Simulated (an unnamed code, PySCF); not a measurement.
# Timings for C5H4F2: r²SCAN and more

C5H4F2 (SMILES C#CC=CC(F)F) has 11 atoms, and is taken here as neutral and with spin multiplicity 1.

Neighbour distances: C–F 1.36 Å, C–C 1.20 to 1.49 Å, C–H 1.05 to 1.10 Å. Single points, run with the unnamed code. Hardware for each run: 2 threads of an Intel Xeon at 2.7 GHz.

| Method | Basis | Energy (hartree) | Wall time | Notes |
| --- | --- | --- | --- | --- |
| r²SCAN-D4 | def2-SVP (118 functions) | −392.02763 | 2.0 s | no search from other starts |
| HF | STO-3G (39 functions) | −385.29091 | 0.31 s |  |

No ratio is drawn from the two times, since the runs differ in settings.

Another geometry was used too. Neighbour distances: C–F 1.35 Å, C–C 1.21 to 1.49 Å, C–H 1.07 to 1.11 Å. TDDFT calculation with polarisability, run with PySCF 2.14.0 (with in-house routines). Settings: def2-SVPD (178 functions); density fitting; continuum solvent, methanol; PBE0 (6 singlets). Result: lowest singlet excitation 5.16 eV, HOMO–LUMO gap 6.06 eV.

The r²SCAN-D4/def2-SVP run was launched with `dft run input.yaml --threads 2 --pin off --max-ram 4350MiB --events-out events.jsonl --progress --plain --runs-dir runs`.

Times are wall-clock times, each measured once on a shared host, where other jobs can slow it. The times of the unnamed code are those of a development build of December 2026. Unless noted, its times include a search for a lower state from other starts. The results hold for the settings shown, and need not be converged.
